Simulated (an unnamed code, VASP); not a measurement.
# The cost of calculations on PdGaS2

The system is a crystal of composition PdGaS2. A run at the HSE06 level (8 atoms, 2×2×2 k mesh) took 8.8 min in VASP, with 1 MPI rank on an Intel Xeon Platinum 8488C (Sapphire Rapids).

Starting cell: 8 atoms, space group I-42d, edges of 5.374, 5.374 and 6.492 Å, angles of 65.5°, 65.5° and 90°, 19.00 Å³ per atom. Relaxation of cell and atoms, run with the unnamed code. Settings: plane waves to 420 eV with PAW; a 4×4×4 k mesh; no spin polarisation; PBE. Result: relaxed volume 20.48 Å³/atom, no gap.

The cell is the same as at the start above. Single point with forces and stress, computed with VASP 6.6.1. Settings: plane waves to 400 eV with PAW (Ga_d, Pd, S); a 2×2×2 k mesh; no spin polarisation. HSE06 took 8.8 min with 1 MPI rank on an Intel Xeon Platinum 8488C (Sapphire Rapids). Result: no gap, pressure 3.5 GPa, largest force 0.568 eV/Å.

The forces show that the atoms are well away from equilibrium. The time of HSE06 includes a first step with PBE, which took 18 s. A busy host probably lengthened the run of HSE06.

Each step of the HSE06 run was launched with `mpirun -np 1 vasp_std > vasp.out`.

Each time is the wall time of a single run on a shared host, where other jobs can slow it. The unnamed code was a development build of December 2026. The 2×2×2 mesh is coarse, and a denser one would cost more. The results hold for the settings shown, and need not be converged.
